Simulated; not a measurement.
# SnNSe at 4 levels of theory: results, times and hardware

SnNSe (SMILES [N]1=[Sn][Se]1) has 3 atoms, and is taken here as neutral and with spin multiplicity 2. A run at the CCSD(T)/def2-SVP level (72 basis functions) finished in 57 s, on 1 thread of an Intel Xeon at 2.5 GHz (Skylake/Cascade Lake).

Neighbour distances: Sn–Se 2.54 Å, Sn–N 2.12 Å, N–Se 1.87 Å. Single points, computed with an electronic-structure code. Settings: unrestricted; core potential. Each one ran with 1 thread of an Intel Xeon at 2.5 GHz (Skylake/Cascade Lake).
- PBE0 (def2-TZVPD, 150 functions; also forces): 26 s; energy −2670.25828 hartree, dipole 3.38 D
- MP2 (def2-TZVPP, 129 functions; 14 frozen orbitals): 70 s; energy −2668.37950 hartree, correlation energy −0.74709 hartree
- CCSD(T) (def2-SVP, 72 functions; 14 frozen orbitals): 57 s; energy −2667.75100 hartree, correlation energy −0.50132 hartree

No ratio to PBE0/def2-TZVPD is drawn for MP2/def2-TZVPP or CCSD(T)/def2-SVP, since the runs differ in settings.

Another geometry was used too. Neighbour distances: Sn–Se 2.53 Å, Sn–N 2.04 Å, N–Se 1.82 Å. Single point, computed with an electronic-structure code. Settings: def2-SVP (72 functions); unrestricted; no search from other starts; core potential. r²SCAN-D4 took 6.0 s on 1 thread of an Intel Xeon at 2.5 GHz (Skylake/Cascade Lake). Result: energy −2670.27012 hartree.

The CCSD(T)/def2-SVP run was launched with `dft run input.yaml --threads 1 --pin off --max-ram 2610MiB --events-out events.jsonl --progress --plain --runs-dir runs`.

Each time is the wall time of a single run on a host shared with other jobs, which makes it rough. The times of the program are those of a development build of December 2026. Unless noted, its times include a search for a lower state from other starts. Results belong to these settings; their convergence is not shown here.
